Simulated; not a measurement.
# CH4CaGeSi at 2 levels of theory: results, times and hardware

CH4CaGeSi has 8 atoms, and is taken here as neutral and with spin multiplicity 1. A run at the r²SCAN-D4/def2-SVP level (108 basis functions) finished in 3.9 s, on 2 threads of an Arm Neoverse V1. Every run below took under ten seconds.

Neighbour distances include: Ca–Ge 2.87 Å, Ge–C 2.07 Å, Ca–Si 2.68 Å, Si–C 1.88 Å. No bond of normal length joins CH3CaGeSi and H, which come within 2.14 Å. Single points, computed with an electronic-structure code. Each run used 2 threads of an Arm Neoverse V1.

| Method | Basis | Energy (hartree) | Wall time | Notes |
| --- | --- | --- | --- | --- |
| r²SCAN-D4 | def2-SVP (108 functions) | −3083.92885 | 3.9 s | no search from other starts |
| HF | STO-3G (49 functions) | −3046.86244 | 0.36 s |  |

No ratio is drawn from the two times, since the runs differ in settings.

The r²SCAN-D4/def2-SVP run was launched with `dft run input.yaml --threads 2 --pin off --max-ram 4350MiB --events-out events.jsonl --progress --plain --runs-dir runs`.

Each time is the wall time of a single run on a host shared with other jobs, which makes it rough. The times of the program are those of a development build of December 2026. Unless noted, its times include a search for a lower state from other starts. Results belong to these settings; their convergence is not shown here.
